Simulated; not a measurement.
# ZnH4O2: results and run times by method

ZnH4O2 has 7 atoms, and is taken here as neutral and with spin multiplicity 1. A geometry optimisation at the PBE0-D4/def2-SVP level (79 basis functions) finished in 67 s, on 1 thread of an Arm Neoverse V2.

Neighbour distances at the start: Zn–O 1.78 Å, Zn–H 1.56 Å, O–H 0.96 to 0.99 Å. No bond of normal length joins ZnH2O and H2O, which come within 1.86 Å. Geometry optimisation, run with an electronic-structure code. Settings: def2-SVP (79 functions). PBE0-D4 took 67 s on 1 thread of an Arm Neoverse V2. Result: energy −1931.47810 hartree, dipole 1.37 D.

Neighbour distances at the start: Zn–O 1.76 Å, Zn–H 1.56 Å, O–H 0.97 to 0.99 Å. No bond of normal length joins ZnH2O and H2O, which come within 1.87 Å. Geometry optimisation, run with an electronic-structure code. Settings: def2-SVP (79 functions). r²SCAN took 25 s on 2 threads of an Intel Xeon Platinum 8488C (Sapphire Rapids). Result: energy −1931.79783 hartree, dipole 1.46 D.

The PBE0-D4 run was launched with `dft run input.yaml --threads 1 --pin off --max-ram 2048MiB --backend cpu --events-out ev --progress --plain --runs-dir out`.

Each time is the wall time of a single run on a shared host, where other jobs can slow it. The program was a development build of December 2026, and later builds may differ in speed. Unless noted, its times include a search for a lower state from other starts. Results belong to these settings; their convergence is not shown here.
